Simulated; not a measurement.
# C4NiO3 at 7 levels of theory: results, times and hardware

C4NiO3 has 8 atoms, and is taken here as neutral and with spin multiplicity 3, which need not be its ground state. A run at the MP2/def2-QZVPP level (499 basis functions) needed 87 s, on one NVIDIA H100 GPU and 1 thread of an AMD EPYC 7R13 (Zen 3). Every run below took under five minutes.

Neighbour distances: Ni–C 1.77 to 1.87 Å, C–O 1.14 Å. Single points, computed with an electronic-structure code. Settings: unrestricted.

| Method | Basis | Energy (hartree) | Correlation energy (hartree) | Wall time | Hardware | Notes |
| --- | --- | --- | --- | --- | --- | --- |
| PBE | def2-SVP (129 functions) | −1885.18670 | – | 40 s | 1 thread, AMD EPYC 7R13 (Zen 3) |  |
| r²SCAN | def2-SVP (129 functions) | −1885.61802 | – | 79 s | 1 thread, AMD EPYC 7R13 (Zen 3) |  |
| B3LYP | def2-SVP (129 functions) | −1885.82678 | – | 32 s | 1 thread, AMD EPYC 7R13 (Zen 3) |  |
| PBE0 | def2-SVP (129 functions) | −1885.11401 | – | 38 s | 1 thread, AMD EPYC 7R13 (Zen 3) |  |
| ωB97M-V | def2-SVP (129 functions) | −1885.59584 | – | 98 s | 1 thread, AMD EPYC 7R13 (Zen 3) |  |
| B2PLYP | def2-SVP (129 functions) | −1885.13867 | – | 2.0 min | 1 thread, AMD EPYC 7R13 (Zen 3) | 16 frozen orbitals |
| MP2 | def2-TZVPP (281 functions) | −1884.58518 | −1.73411 | 44 s | 1 × NVIDIA H100 + 1 thread, AMD EPYC 7R13 (Zen 3) | 16 frozen orbitals |
| MP2 | def2-QZVPP (499 functions) | −1884.74518 | −1.84743 | 87 s | 1 × NVIDIA H100 + 1 thread, AMD EPYC 7R13 (Zen 3) | 16 frozen orbitals |

No ratio to PBE/def2-SVP is drawn for the higher levels, because of different hardware or settings or searches for a lower state. ⟨S²⟩ of the unrestricted determinant reaches 2.99, against 2.00 for a pure spin state.

Neighbour distances at the start: Ni–C 1.81 to 1.82 Å, C–O 1.13 Å. Geometry optimisation, run with an electronic-structure code. Settings: def2-SVP (129 functions); unrestricted. PBE0 took 52 s on one NVIDIA H100 GPU and 1 thread of an AMD EPYC 7R13 (Zen 3). Result: energy −1885.11402 hartree, dipole 1.35 D.

A busy host probably lengthened the run of PBE0.

The MP2/def2-QZVPP run was launched with `dft run in.yaml --threads 1 --pin off --events-out ev --progress --plain --max-ram 16896MiB --backend cuda --devices 0, --max-vram 18GiB`.

Each time is the wall time of a single run on a host shared with other jobs, which makes it rough. Other jobs may have used the GPU too. The program was a development build of December 2026, and later builds may differ in speed. Unless noted, its times include a search for a lower state from other starts. Results belong to these settings; their convergence is not shown here.
